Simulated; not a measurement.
# What PBE and CCSD(T) cost for CuN

CuN has 2 atoms, and is taken here with a charge of +1 and with spin multiplicity 4, which need not be its ground state. A run at the CCSD(T)/def2-QZVPP level (157 basis functions) finished in 19 s, on one NVIDIA H100 GPU and 2 threads of an AMD EPYC 7R13 (Zen 3). Every run below took under a minute.

Neighbour distances: Cu–N 1.83 Å. Single points, computed with an electronic-structure code.

| Method | Basis | Energy (hartree) | Correlation energy (hartree) | Wall time | Hardware | Notes |
| --- | --- | --- | --- | --- | --- | --- |
| PBE | def2-SVP (45 functions) | −1694.21924 | – | 1.4 s | 1 thread, Arm Neoverse V2 | unrestricted |
| revPBE | def2-SVP (45 functions) | −1694.42081 | – | 1.4 s | 1 thread, Arm Neoverse V2 | unrestricted |
| r²SCAN | def2-SVP (45 functions) | −1694.49824 | – | 3.0 s | 1 thread, Arm Neoverse V2 | unrestricted |
| HF | def2-SVP (45 functions) | −1692.78254 | – | 0.78 s | 1 thread, Arm Neoverse V2 | unrestricted |
| B3LYP | def2-SVP (45 functions) | −1694.57815 | – | 1.5 s | 1 thread, Arm Neoverse V2 | unrestricted |
| PBE0 | def2-SVP (45 functions) | −1694.23103 | – | 1.3 s | 1 thread, Arm Neoverse V2 | unrestricted |
| ωB97M-V | def2-SVP (45 functions) | −1694.43319 | – | 6.0 s | 1 thread, Arm Neoverse V2 | unrestricted |
| B2PLYP | def2-SVP (45 functions) | −1694.15638 | – | 2.0 s | 1 thread, Arm Neoverse V2 | 10 frozen orbitals; unrestricted |
| MP2 | def2-SVP (45 functions) | −1693.21451 | −0.43197 | 1.7 s | 1 thread, Arm Neoverse V2 | 6 frozen orbitals; unrestricted |
| RPA@PBE | def2-SVP (45 functions) | −1693.25373 | −0.53741 | 1.6 s | 1 thread, Arm Neoverse V2 | 10 frozen orbitals; unrestricted |
| CCSD(T) | def2-SVP (45 functions) | −1693.13791 | −0.35537 | 8.0 s | 1 thread, Arm Neoverse V2 | 10 frozen orbitals; unrestricted |
| CCSD(T) | def2-QZVPP (157 functions) | −1693.69923 | −0.57945 | 19 s | 1 × NVIDIA H100 + 2 threads, AMD EPYC 7R13 (Zen 3) | 10 frozen orbitals; unrestricted |
| CCSDT | def2-SVP (45 functions) | −1704.62799 | −0.36129 | 23 s | 1 thread, Arm Neoverse V2 | 10 frozen orbitals; restricted open-shell; scalar-relativistic |
| CCSDT(Q) | def2-SVP (45 functions) | −1693.13651 | −0.35396 | 35 s | 1 thread, Arm Neoverse V2 | 10 frozen orbitals; unrestricted |

No ratio to PBE/def2-SVP is drawn for the higher levels, because of different hardware or settings or searches for a lower state. CCSDT(Q)/def2-SVP lies 1.40 millihartree above CCSD(T)/def2-SVP.

The CCSD(T)/def2-QZVPP run was launched with `dft run in.yaml --threads 2 --pin off --events-out ev --progress --plain --max-ram 23808MiB --backend cuda --devices 0, --max-vram 18GiB`.

Each time is the wall time of a single run on a shared host, where other jobs can slow it. Other jobs may have used the GPU too. The times of the program are those of a development build of December 2026. Unless noted, its times include a search for a lower state from other starts. The results hold for the settings shown, and need not be converged.
